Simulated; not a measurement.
# CH8BFGaGeNSe at 11 levels of theory: results, times and hardware

CH8BFGaGeNSe (SMILES [NH2][GeH2][B](CF)[GaH][SeH]) has 15 atoms, and is taken here as neutral and with spin multiplicity 1. A run at the CCSD(T)/def2-TZVPP level (380 basis functions) finished in 36 s, on one NVIDIA H100 GPU and 4 threads of an AMD EPYC 7R13 (Zen 3). Every run below took under a minute.

Neighbour distances include: Ga–Se 2.34 Å, Ge–N 1.85 Å, B–Ge 2.06 Å, Ga–B 2.07 Å. Single points, run with an electronic-structure code. Each run used one NVIDIA H100 GPU and 4 threads of an AMD EPYC 7R13 (Zen 3).

| Method | Basis | Energy (hartree) | Correlation energy (hartree) | HOMO–LUMO gap (eV) | Dipole (D) | Wall time | Notes |
| --- | --- | --- | --- | --- | --- | --- | --- |
| BLYP-D4 | def2-TZVPP (380 functions) | −6626.00813 | – | 2.67 | – | 2.1 s |  |
| revPBE-D4 | def2-TZVPP (380 functions) | −6625.35183 | – | 2.66 | – | 2.0 s |  |
| B97M-V | def2-TZVPP (380 functions) | −6624.66316 | – | 3.20 | – | 2.3 s |  |
| r²SCAN-D4 | def2-TZVPP (380 functions) | −6625.74855 | – | 3.13 | 3.40 | 2.2 s | also forces |
| HSE06-D4 | def2-TZVPP (380 functions) | −6624.84802 | – | 3.85 | – | 3.6 s |  |
| PBE0-D4 | def2-TZVPP (380 functions) | −6624.85703 | – | 4.62 | – | 1.8 s |  |
| r²SCAN0-D4 | def2-TZVPP (380 functions) | −6625.67038 | – | 4.91 | – | 3.3 s |  |
| PBE-QIDH | def2-TZVPP (380 functions) | −6623.83295 | – | – | – | 6.0 s | 31 frozen orbitals |
| MP2 | def2-QZVPP (735 functions) | −6622.16780 | −2.36008 | – | – | 10 s | 31 frozen orbitals |
| RPA@PBE | def2-TZVPP (380 functions) | −6621.90014 | −2.35492 | – | – | 4.0 s | 31 frozen orbitals |
| CCSD(T) | def2-TZVPP (380 functions) | −6621.25673 | −1.58760 | – | – | 36 s | 31 frozen orbitals |

No ratio to BLYP-D4/def2-TZVPP is drawn for the higher levels, because of different settings or a GPU on a shared host.

The CCSD(T)/def2-TZVPP run was launched with `dft run in.yaml --threads 4 --pin off --events-out ev --progress --plain --max-ram 63488MiB --backend cuda --devices 0, --max-vram 37GiB`.

Times are wall-clock times, each measured once on a host shared with other jobs, which makes it rough. Other jobs may have used the GPU too. The program was a development build of December 2026, and later builds may differ in speed. Unless noted, its times include a search for a lower state from other starts. Results belong to these settings; their convergence is not shown here.
